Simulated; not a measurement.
The cost of calculations on NbO2

NbO2 has 3 atoms, and is taken here with a charge of +1 and with spin multiplicity 3, which need not be its ground state. A run at the PBE0-D4/def2-TZVP level (102 basis functions) finished in 0.85 s, on 4 threads of an AMD EPYC 9R45 (Zen 5).

Neighbour distances: Nb–O 1.70 Å. Single points, computed with an electronic-structure code. Settings: def2-TZVP (102 functions); unrestricted; no search from other starts; core potential. Each run used 4 threads of an AMD EPYC 9R45 (Zen 5).

Method     Energy (hartree)  Wall time  Notes
PBE-D4     −207.04660        0.45 s     started from an earlier run
r²SCAN-D4  −207.12436        0.90 s     started from an earlier run
PBE0-D4    −206.98088        0.85 s

No ratio to PBE-D4 is drawn for r²SCAN-D4 or PBE0-D4, because of different settings or a start from an earlier run.

The PBE0-D4 run was launched with:
    dft run in.yaml --threads 4 --pin off --events-out ev --progress --plain --max-ram 3916MiB

Times are wall-clock times, each measured once on a host shared with other jobs, which makes it rough. The times of the program are those of a development build of December 2026. The results hold for the settings shown, and need not be converged.
